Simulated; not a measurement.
# BaHfS3 at 3 levels of theory: results, times and hardware

The system is a crystal of composition BaHfS3. A run at the r²SCAN level (10 atoms, 4×4×6 k mesh) needed 38 s, on 4 threads of an AMD EPYC 9R45 (Zen 5).

Cell: 10 atoms, space group P4/mbm, edges of 6.985, 6.985 and 5.098 Å, angles of 90°, 24.87 Å³ per atom. Single points with forces and stress, computed with an electronic-structure code. Settings: no spin polarisation.
- PBE (plane waves to 420 eV with PAW; 4×4×4 mesh): 2.9 s on 4 threads of an AMD EPYC 9R45 (Zen 5); gap 0.88 eV, pressure 0.0 GPa, largest force 0.002 eV/Å
- PBEsol (plane waves to 420 eV with PAW; 4×4×6 mesh; also bands on a path, DOS, Bader charges, populations and fields on a grid): 3.6 min on 1 thread of an Arm Neoverse V2; gap 0.78 eV, pressure −3.0 GPa, largest force 0.019 eV/Å
- r²SCAN (plane waves to 500 eV with PAW; 4×4×6 mesh; also bands on a path, DOS, Bader charges, populations and fields on a grid): 38 s on 4 threads of an AMD EPYC 9R45 (Zen 5); gap 1.19 eV, pressure −0.7 GPa, largest force 0.058 eV/Å

No ratio to PBE is drawn for r²SCAN, since the runs differ in settings.

The r²SCAN run was launched with `dft run input.yaml --threads 4 --pin off --max-ram 8192MiB --backend cpu --events-out ev --progress --plain --runs-dir out`.

Each time is the wall time of a single run on a shared host, where other jobs can slow it. The program was a development build of December 2026, and later builds may differ in speed. Gaps are read on the k mesh, which can miss the band edges. Results belong to these settings; their convergence is not shown here.
